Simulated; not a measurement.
# ClF2 at 2 levels of theory: results, times and hardware

ClF2 has 3 atoms, and is taken here with a charge of −1 and with spin multiplicity 1. A run at the PBE0-D4/def2-TZVPD level (126 basis functions) finished in 14 s, on 1 thread of an Arm Neoverse N1.

No bond of normal length joins Cl, F and F, which come within 2.44 Å. Single points with forces, run with an electronic-structure code. Settings: def2-TZVPD (126 functions).

| Method | Energy (hartree) | Wall time | Hardware |
| --- | --- | --- | --- |
| HF | −658.14824 | 3.9 s | 1 thread, Intel Xeon 6975P-C (Granite Rapids) |
| PBE0-D4 | −659.48288 | 14 s | 1 thread, Arm Neoverse N1 |

No cost ratio is given, since the runs differ in hardware.

The PBE0-D4 run was launched with `dft run input.yaml --threads 1 --pin off --max-ram 2560MiB --backend cpu --events-out ev --progress --plain --runs-dir out`.

Times are wall-clock times, each measured once on a host shared with other jobs, which makes it rough. The times of the program are those of a development build of December 2026. Unless noted, its times include a search for a lower state from other starts. Results belong to these settings; their convergence is not shown here.
